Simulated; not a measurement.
What PBE and CCSD(T) cost for C3H9FSi

C3H9FSi (SMILES FCCC[SiH3]) has 14 atoms, and is taken here as neutral and with spin multiplicity 1. A run at the CCSD(T)/def2-TZVPP level (292 basis functions) took 5.0 min, on 4 threads of an Arm Neoverse V2. Every run below took under ten minutes.

Neighbour distances include: Si–C 1.88 Å, C–F 1.39 Å, C–C 1.51 to 1.52 Å, Si–H 1.49 Å. Single points, run with an electronic-structure code. Each one ran with 4 threads of an Arm Neoverse V2.

Method     Basis                       Energy (hartree)  Correlation energy (hartree)  HOMO–LUMO gap (eV)  Dipole (D)  Wall time  Notes
PBE-D4     def2-TZVPP (292 functions)  −508.74861        –                             7.14                1.44        2.9 s      also forces
r²SCAN-D4  def2-TZVPP (292 functions)  −509.01838        –                             7.93                1.50        6.0 s      also forces
PBE0-D4    def2-TZVPP (292 functions)  −508.80209        –                             9.29                –           3.4 s
ωB97M-V    def2-TZVPP (292 functions)  −509.03806        –                             13.05               1.54        13 s       also forces
ωB97X-V    def2-TZVPP (292 functions)  −509.05223        –                             13.56               –           8.5 s
B2PLYP     def2-TZVPP (292 functions)  −508.86950        –                             –                   –           6.5 s      9 frozen orbitals
MP2        def2-QZVPP (568 functions)  −508.29765        −0.96806                      –                   –           33 s       9 frozen orbitals
CCSD(T)    def2-TZVPP (292 functions)  −508.30135        −0.99080                      –                   –           5.0 min    9 frozen orbitals

At the same numerical settings on the same kind of machine, r²SCAN-D4/def2-TZVPP took about 2.1 times as long as PBE-D4/def2-TZVPP, and ωB97M-V/def2-TZVPP about 4.3 times. No ratio to PBE-D4/def2-TZVPP is drawn for the other higher levels, since the runs differ in settings.

The CCSD(T)/def2-TZVPP run was launched with:
    dft run in.yaml --threads 4 --pin off --events-out ev --progress --plain --max-ram 10444MiB

Times are wall-clock times, each measured once on a shared host, where other jobs can slow it. The program was a development build of December 2026, and later builds may differ in speed. Unless noted, its times include a search for a lower state from other starts. The results hold for the settings shown, and need not be converged.
